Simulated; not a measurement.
# Timings for CH5GeO: PBE, CCSD(T) and more

CH5GeO (SMILES [CH3][GeH][OH]) has 8 atoms, and is taken here as neutral and with spin multiplicity 4, which need not be its ground state. A run at the CCSD(T)/cc-pVDZ level (80 basis functions) finished in 1.7 min, on 1 thread of an Arm Neoverse V2. Every run below took under five minutes.

Neighbour distances include: Ge–O 1.79 Å, Ge–C 1.95 Å, Ge–H 1.56 Å, O–H 0.96 Å. Single points, computed with an electronic-structure code. Settings: cc-pVDZ (80 functions); unrestricted. Hardware for each run: 1 thread of an Arm Neoverse V2.

| Method | Energy (hartree) | Correlation energy (hartree) | Wall time | Notes |
| --- | --- | --- | --- | --- |
| BLYP | −2193.05229 | – | 23 s |  |
| PBE | −2192.58765 | – | 19 s |  |
| r²SCAN | −2192.96668 | – | 38 s |  |
| HF | −2190.73375 | – | 19 s |  |
| B3LYP | −2193.08179 | – | 23 s |  |
| PBE0 | −2192.64272 | – | 29 s |  |
| ωB97M-V | −2192.85012 | – | 2.6 min |  |
| B2PLYP | −2192.49539 | – | 23 s | 11 frozen orbitals |
| MP2 | −2191.13205 | −0.39830 | 14 s | 11 frozen orbitals |
| RPA@PBE | −2191.40927 | −0.76516 | 35 s | 11 frozen orbitals |
| CCSD(T) | −2191.18923 | −0.45548 | 1.7 min | 11 frozen orbitals |

No ratio to PBE is drawn for the higher levels, because of different settings or searches for a lower state. MP2 gives 87 % of the correlation energy of CCSD(T).

The CCSD(T) run was launched with `dft run molecule.yaml --threads 1 --pin off --max-ram 2610MiB --events-out events.jsonl --progress --plain --runs-dir runs`.

Times are wall-clock times, each measured once on a shared host, where other jobs can slow it. The program was a development build of December 2026, and later builds may differ in speed. Unless noted, its times include a search for a lower state from other starts. Results belong to these settings; their convergence is not shown here.
